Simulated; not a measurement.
# C5H6F2Se at 2 levels of theory: results, times and hardware

C5H6F2Se (SMILES FC1=C(F)[Se]CCC1) has 14 atoms, and is taken here as neutral and with spin multiplicity 1. A run at the r²SCAN-D4/def2-SVP level (160 basis functions) finished in 1.6 s, on 4 threads of an Intel Xeon Platinum 8488C (Sapphire Rapids).

Neighbour distances: C–Se 1.90 to 1.99 Å, C–F 1.34 to 1.35 Å, C–C 1.33 to 1.54 Å, C–H 1.09 Å. Single points, run with an electronic-structure code. Hardware for each run: 4 threads of an Intel Xeon Platinum 8488C (Sapphire Rapids).

| Method | Basis | Energy (hartree) | Wall time | Notes |
| --- | --- | --- | --- | --- |
| r²SCAN-D4 | def2-SVP (160 functions) | −2794.54881 | 1.6 s | no search from other starts |
| HF | STO-3G (59 functions) | −2760.14388 | 0.36 s |  |

No ratio is drawn from the two times, since the runs differ in settings.

The r²SCAN-D4/def2-SVP run was launched with `dft run input.yaml --threads 4 --pin off --max-ram 7830MiB --events-out events.jsonl --progress --plain --runs-dir runs`.

Each time is the wall time of a single run on a host shared with other jobs, which makes it rough. The program was a development build of December 2026, and later builds may differ in speed. Unless noted, its times include a search for a lower state from other starts. Results belong to these settings; their convergence is not shown here.
